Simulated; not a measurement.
# Cu2Si at 2 levels of theory: results, times and hardware

The system is a crystal of composition Cu2Si. A relaxation of cell and atoms at the r²SCAN level (6 atoms, 12×12×8 k mesh) finished in 2.1 min, on 1 thread of an AMD EPYC 7R43 (Zen 3). Every run below took under five minutes.

Starting cell: 6 atoms, space group P6_3/mmc, edges of 4.055, 4.055 and 5.161 Å, angles of 90°, 90° and 120°, 12.25 Å³ per atom. Relaxation of cell and atoms, computed with an electronic-structure code. Settings: plane waves to 500 eV with PAW; a 12×12×8 k mesh; no spin polarisation. r²SCAN took 2.1 min on 1 thread of an AMD EPYC 7R43 (Zen 3). Result: relaxed volume 12.27 Å³/atom, no gap.

Starting cell: 6 atoms, space group P6_3/mmc, edges of 4.098, 4.098 and 5.249 Å, angles of 90°, 90° and 120°, 12.72 Å³ per atom. Relaxation of cell and atoms, run with an electronic-structure code. Settings: plane waves to 420 eV with PAW; a 12×12×8 k mesh; no spin polarisation. PBE took 56 s on 1 thread of an Arm Neoverse V2. Result: relaxed volume 12.73 Å³/atom, no gap.

The r²SCAN run was launched with `dft run input.yaml --threads 1 --pin off --max-ram 2560MiB --backend cpu --events-out ev --progress --plain --runs-dir out`.

Each time is the wall time of a single run on a shared host, where other jobs can slow it. The times of the program are those of a development build of December 2026. The results hold for the settings shown, and need not be converged.
